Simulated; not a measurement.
# What PBE and CCSD(T) cost for ScO

ScO has 2 atoms, and is taken here as neutral and with spin multiplicity 2. A run at the CCSD(T)/def2-QZVPP level (150 basis functions) took 16 s, on one NVIDIA H100 GPU and 2 threads of an AMD EPYC 7R13 (Zen 3).

Neighbour distances: Sc–O 1.94 Å. Single points, run with an electronic-structure code.

| Method | Basis | Energy (hartree) | Correlation energy (hartree) | Wall time | Hardware | Notes |
| --- | --- | --- | --- | --- | --- | --- |
| BLYP | def2-QZVPP (150 functions) | −835.97828 | – | 6.0 s | 1 × NVIDIA H100 + 2 threads, AMD EPYC 7R13 (Zen 3) | unrestricted |
| PBE | def2-QZVPP (150 functions) | −835.66133 | – | 4.5 s | 1 × NVIDIA H100 + 2 threads, AMD EPYC 7R13 (Zen 3) | unrestricted |
| B97M-V | def2-QZVPP (150 functions) | −835.72110 | – | 9.5 s | 1 × NVIDIA H100 + 2 threads, AMD EPYC 7R13 (Zen 3) | unrestricted |
| r²SCAN | def2-QZVPP (150 functions) | −835.87431 | – | 8.0 s | 1 × NVIDIA H100 + 2 threads, AMD EPYC 7R13 (Zen 3) | unrestricted |
| HF | def2-QZVPP (150 functions) | −834.64832 | – | 56 s | 1 thread, AMD EPYC 7R13 (Zen 3) | unrestricted |
| B3LYP | def2-QZVPP (150 functions) | −835.96052 | – | 3.0 s | 1 × NVIDIA H100 + 2 threads, AMD EPYC 7R13 (Zen 3) | unrestricted |
| PBE0 | def2-QZVPP (150 functions) | −835.66433 | – | 3.2 s | 1 × NVIDIA H100 + 2 threads, AMD EPYC 7R13 (Zen 3) | unrestricted |
| ωB97M-V | def2-QZVPP (150 functions) | −835.86292 | – | 6.0 s | 1 × NVIDIA H100 + 2 threads, AMD EPYC 7R13 (Zen 3) | unrestricted |
| B2PLYP | def2-QZVPP (150 functions) | −835.68743 | – | 8.5 s | 1 × NVIDIA H100 + 2 threads, AMD EPYC 7R13 (Zen 3) | 10 frozen orbitals; unrestricted |
| RPA@PBE | def2-SVP (45 functions) | −834.79725 | −0.45270 | 9.5 s | 1 thread, AMD EPYC 7R13 (Zen 3) | 10 frozen orbitals; unrestricted |
| CCSDTQ | def2-SVP (45 functions) | −834.69537 | −0.29731 | 63 s | 1 × NVIDIA H100 + 2 threads, AMD EPYC 7R13 (Zen 3) | 10 frozen orbitals; restricted open-shell |

No ratio to PBE/def2-QZVPP is drawn for the higher levels, because of different hardware or settings or searches for a lower state. ⟨S²⟩ of the unrestricted determinant reaches 1.63, against 0.75 for a pure spin state. The T1 diagnostic reaches 0.066, so coupled cluster is less dependable here than usual.

Another geometry was used too. Neighbour distances: Sc–O 1.65 Å. Single points, computed with an electronic-structure code. Settings: unrestricted.

| Method | Basis | Energy (hartree) | Correlation energy (hartree) | Wall time | Hardware | Notes |
| --- | --- | --- | --- | --- | --- | --- |
| LDA | def2-TZVPP (95 functions) | −833.50790 | – | 4.1 s | 2 threads, AMD EPYC 7R13 (Zen 3) |  |
| CCSD(T) | def2-TZVPP (95 functions) | −835.21420 | −0.55819 | 11 s | 2 threads, AMD EPYC 7R13 (Zen 3) | 6 frozen orbitals |
| CCSD(T) | def2-QZVPP (150 functions) | −835.30007 | −0.62608 | 16 s | 1 × NVIDIA H100 + 2 threads, AMD EPYC 7R13 (Zen 3) | 6 frozen orbitals |

No ratio to LDA/def2-TZVPP is drawn for CCSD(T)/def2-TZVPP or CCSD(T)/def2-QZVPP, since the runs differ in hardware or settings. A busy host probably lengthened the run of LDA/def2-TZVPP.

The CCSD(T)/def2-QZVPP run was launched with `dft run in.yaml --threads 2 --pin off --events-out ev --progress --plain --max-ram 22528MiB --backend cuda --devices 0, --max-vram 18GiB`.

Times are wall-clock times, each measured once on a host shared with other jobs, which makes it rough. Other jobs may have used the GPU too. The times of the program are those of a development build of December 2026. Unless noted, its times include a search for a lower state from other starts. Results belong to these settings; their convergence is not shown here.
